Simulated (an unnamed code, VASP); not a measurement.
# The cost of calculations on Ba7Ti8SiO24

The system is a supercell of composition Ba7Ti8SiO24. A run at the HSE06 level (40 atoms, 1×1×1 shifted k mesh) finished in 92 s in the unnamed code, on 7 threads of an Arm Neoverse V2.

Cell: 40 atoms, edges of 7.940 Å, angles of 90°, 12.52 Å³ per atom. Single point with forces, populations and analysis of states, computed with the unnamed code. Settings: plane waves to 420 eV with PAW; a 1×1×1 shifted k mesh; no spin polarisation; symmetry off. HSE06 took 92 s on 7 threads of an Arm Neoverse V2. Result: gap 2.19 eV, largest force 0.267 eV/Å.

Another structure of this composition: 40 atoms, edges of 8.012 Å, angles of 90°, 12.86 Å³ per atom. Single point with forces, stress and populations, computed with VASP 6.6.1. Settings: plane waves to 520 eV with PAW (Ba_sv, O, Si, Ti_sv); a 2×2×2 k mesh; spin-polarised; PBE. Result: gap 1.02 eV, pressure 5.9 GPa, largest force 0.101 eV/Å.

The HSE06 run was launched with `dft run in.yaml --threads 7 --pin off --max-ram 13300MiB --runs-dir r --events-out ev --progress --plain`.

Times are wall-clock times, each measured once on a shared host, where other jobs can slow it. The unnamed code was a development build of December 2026, and later builds may differ in speed. Gaps lie between the cell's highest filled and lowest empty level on the k mesh. The 1×1×1 mesh is coarse, and a denser one would cost more. Results belong to these settings; their convergence is not shown here.
